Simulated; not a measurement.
# CH2GaNS at 3 levels of theory: results, times and hardware

CH2GaNS has 6 atoms, and is taken here as neutral and with spin multiplicity 3, which need not be its ground state. A run at the PBE0-D4/def2-TZVP level (159 basis functions) needed 5.5 s, on 4 threads of an Intel Xeon Platinum 8488C (Sapphire Rapids).

Neighbour distances: Ga–N 1.84 Å, C–S 1.58 Å, C–N 1.20 Å, Ga–H 1.55 Å. Single points, computed with an electronic-structure code. Settings: def2-TZVP (159 functions); unrestricted; no search from other starts. Each one ran with 4 threads of an Intel Xeon Platinum 8488C (Sapphire Rapids).
- PBE-D4 (started from an earlier run): 2.7 s; energy −2416.47181 hartree
- r²SCAN-D4 (started from an earlier run): 5.5 s; energy −2416.95016 hartree
- PBE0-D4: 5.5 s; energy −2416.52790 hartree

No ratio to PBE-D4 is drawn for r²SCAN-D4 or PBE0-D4, because of different settings or a start from an earlier run.

The PBE0-D4 run was launched with `dft run in.yaml --threads 4 --pin off --events-out ev --progress --plain --max-ram 3916MiB`.

Times are wall-clock times, each measured once on a host shared with other jobs, which makes it rough. The times of the program are those of a development build of December 2026. The results hold for the settings shown, and need not be converged.
